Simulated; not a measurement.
# The cost of calculations on C2H5AlSi

C2H5AlSi has 9 atoms, and is taken here as neutral and with spin multiplicity 1. A run at the CCSD(T)/def2-TZVPP level (216 basis functions) needed 58 s, on 2 threads of an Arm Neoverse V2.

Neighbour distances include: Al–Si 2.45 Å, Al–C 1.91 Å, C–C 1.21 Å, Si–H 1.49 Å. Single points, computed with an electronic-structure code. Settings: def2-TZVPP (216 functions). Hardware for each run: 2 threads of an Arm Neoverse V2.
- PBE-D4: 2.1 s; energy −610.71531 hartree
- r²SCAN-D4: 4.6 s; energy −611.00528 hartree
- B3LYP-D4: 2.7 s; energy −611.17364 hartree
- PBE0-D4: 3.0 s; energy −610.77434 hartree, HOMO–LUMO gap 5.39 eV
- ωB97M-V: 9.5 s; energy −611.02897 hartree
- CCSD(T) (12 frozen orbitals): 58 s; energy −610.05281 hartree, correlation energy −0.57031 hartree

At the same numerical settings on the same kind of machine, r²SCAN-D4 took about 2.1 times as long as PBE-D4, ωB97M-V about 4.4 times and CCSD(T) about 27 times.

The CCSD(T) run was launched with `dft run in.yaml --threads 2 --pin off --events-out ev --progress --plain --max-ram 4352MiB`.

Times are wall-clock times, each measured once on a host shared with other jobs, which makes it rough. The times of the program are those of a development build of December 2026. Unless noted, its times include a search for a lower state from other starts. The results hold for the settings shown, and need not be converged.
